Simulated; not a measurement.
# C5H3N3: results and run times by method

C5H3N3 (SMILES N#Cc1cncnc1) has 11 atoms, and is taken here as neutral and with spin multiplicity 1. A run at the CCSD(T)/def2-SVP level (127 basis functions) needed 29 s, on 2 threads of an Arm Neoverse V2. Every run below took under a minute.

Neighbour distances: C–N 1.17 to 1.34 Å, C–C 1.42 to 1.43 Å, C–H 1.10 to 1.11 Å. Single points, computed with an electronic-structure code. Hardware for each run: 2 threads of an Arm Neoverse V2.
- PBE0 (def2-SVPD, 184 functions; also forces): 6.0 s; energy −355.90134 hartree, HOMO–LUMO gap 5.71 eV, dipole 2.03 D
- MP2 (def2-TZVPP, 290 functions; 8 frozen orbitals): 11 s; energy −355.87810 hartree, correlation energy −1.33745 hartree
- CCSD(T) (def2-SVP, 127 functions; 8 frozen orbitals): 29 s; energy −355.31836 hartree, correlation energy −1.17957 hartree

No ratio to PBE0/def2-SVPD is drawn for MP2/def2-TZVPP or CCSD(T)/def2-SVP, since the runs differ in settings.

Another geometry was used too. Neighbour distances: C–N 1.15 to 1.32 Å, C–C 1.40 to 1.41 Å, C–H 1.08 Å. Single point, computed with an electronic-structure code. Settings: def2-SVP (127 functions); no search from other starts. r²SCAN-D4 took 2.6 s on 2 threads of an Arm Neoverse V2. Result: energy −356.09364 hartree, HOMO–LUMO gap 3.67 eV.

The CCSD(T)/def2-SVP run was launched with `dft run input.yaml --threads 2 --pin off --max-ram 5220MiB --events-out events.jsonl --progress --plain --runs-dir runs`.

Each time is the wall time of a single run on a host shared with other jobs, which makes it rough. The program was a development build of December 2026, and later builds may differ in speed. Unless noted, its times include a search for a lower state from other starts. The results hold for the settings shown, and need not be converged.
